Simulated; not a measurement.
What LDA and CCSD(T) cost for Ga2N2H6

Ga2N2H6 (SMILES [NH2][Ga]([NH2])[GaH2]) has 10 atoms, and is taken here as neutral and with spin multiplicity 1. A run at the CCSD(T)/def2-TZVPP level (242 basis functions) needed 3.0 min, on 4 threads of an Arm Neoverse V2.

Neighbour distances: Ga–Ga 2.45 Å, Ga–N 1.83 Å, Ga–H 1.58 Å, N–H 1.00 to 1.01 Å. Single points, computed with an electronic-structure code. Each run used 4 threads of an Arm Neoverse V2.

Method      Basis                       Energy (hartree)  Correlation energy (hartree)  HOMO–LUMO gap (eV)  Dipole (D)  Wall time  Notes
LDA         def2-TZVPP (242 functions)  −3955.91844       –                             2.42                –           1.1 s
BLYP-D4     def2-TZVPP (242 functions)  −3963.01939       –                             2.43                –           1.9 s
B97M-V      def2-TZVPP (242 functions)  −3962.14875       –                             2.84                –           7.5 s
r²SCAN-D4   def2-TZVPP (242 functions)  −3962.82472       –                             2.99                0.98        4.1 s      also forces
HSE06-D4    def2-TZVPP (242 functions)  −3962.26808       –                             3.86                –           3.3 s
PBE0-D4     def2-TZVPP (242 functions)  −3962.27568       –                             4.63                –           3.2 s
r²SCANh-D4  def2-TZVPP (242 functions)  −3962.79689       –                             3.78                –           4.9 s
PBE-QIDH    def2-TZVPP (242 functions)  −3961.58198       –                             –                   –           5.5 s      20 frozen orbitals
MP2         def2-QZVPP (472 functions)  −3960.48161       −1.41969                      –                   –           22 s       20 frozen orbitals
RPA@PBE     def2-TZVPP (242 functions)  −3960.30227       −1.40735                      –                   –           5.5 s      20 frozen orbitals
CCSD(T)     def2-TZVPP (242 functions)  −3959.91952       −0.94459                      –                   –           3.0 min    20 frozen orbitals

With matching settings and hardware, PBE-QIDH/def2-TZVPP took about 4.8 times as long as LDA/def2-TZVPP, RPA@PBE/def2-TZVPP about 4.8 times and CCSD(T)/def2-TZVPP about 160 times. No ratio to LDA/def2-TZVPP is drawn for r²SCAN-D4/def2-TZVPP or MP2/def2-QZVPP, since the runs differ in settings.

The CCSD(T)/def2-TZVPP run was launched with:
    dft run in.yaml --threads 4 --pin off --events-out ev --progress --plain --max-ram 10444MiB

Times are wall-clock times, each measured once on a shared host, where other jobs can slow it. The times of the program are those of a development build of December 2026. Unless noted, its times include a search for a lower state from other starts. Results belong to these settings; their convergence is not shown here.
